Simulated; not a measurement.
# C4H10ClIn: results and run times by method

C4H10ClIn has 16 atoms, and is taken here with a charge of +1 and with spin multiplicity 2. A run at the CCSD(T)/def2-TZVPP level (356 basis functions) needed 2.0 min, on one NVIDIA H100 GPU and 2 threads of an AMD EPYC 7R13 (Zen 3).

Neighbour distances include: In–Cl 3.02 Å, In–C 2.18 Å, C–Cl 1.82 Å, C–C 1.51 to 1.53 Å. Single points, run with an electronic-structure code. Settings: unrestricted; core potential. Hardware for each run: one NVIDIA H100 GPU and 2 threads of an AMD EPYC 7R13 (Zen 3).

| Method | Basis | Energy (hartree) | Correlation energy (hartree) | Wall time | Notes |
| --- | --- | --- | --- | --- | --- |
| PBE-D4 | def2-TZVPP (356 functions) | −808.10554 | – | 9.0 s |  |
| r²SCAN-D4 | def2-TZVPP (356 functions) | −808.45025 | – | 8.5 s |  |
| B3LYP-D4 | def2-TZVPP (356 functions) | −808.61256 | – | 3.8 s |  |
| PBE0-D4 | def2-TZVPP (356 functions) | −808.16356 | – | 4.5 s |  |
| ωB97M-V | def2-TZVPP (356 functions) | −808.32386 | – | 7.0 s |  |
| B2PLYP | def2-TZVPP (356 functions) | −807.99554 | – | 10 s | 13 frozen orbitals |
| MP2 | def2-QZVPP (680 functions) | −807.16606 | −1.40576 | 16 s | 13 frozen orbitals |
| CCSD(T) | def2-TZVPP (356 functions) | −807.00915 | −1.27083 | 2.0 min | 13 frozen orbitals |

No ratio to PBE-D4/def2-TZVPP is drawn for the higher levels, because of different settings or searches for a lower state.

The CCSD(T)/def2-TZVPP run was launched with `dft run in.yaml --threads 2 --pin off --events-out ev --progress --plain --max-ram 20480MiB --backend cuda --devices 0, --max-vram 18GiB`.

Each time is the wall time of a single run on a host shared with other jobs, which makes it rough. Other jobs may have used the GPU too. The program was a development build of December 2026, and later builds may differ in speed. Unless noted, its times include a search for a lower state from other starts. The results hold for the settings shown, and need not be converged.
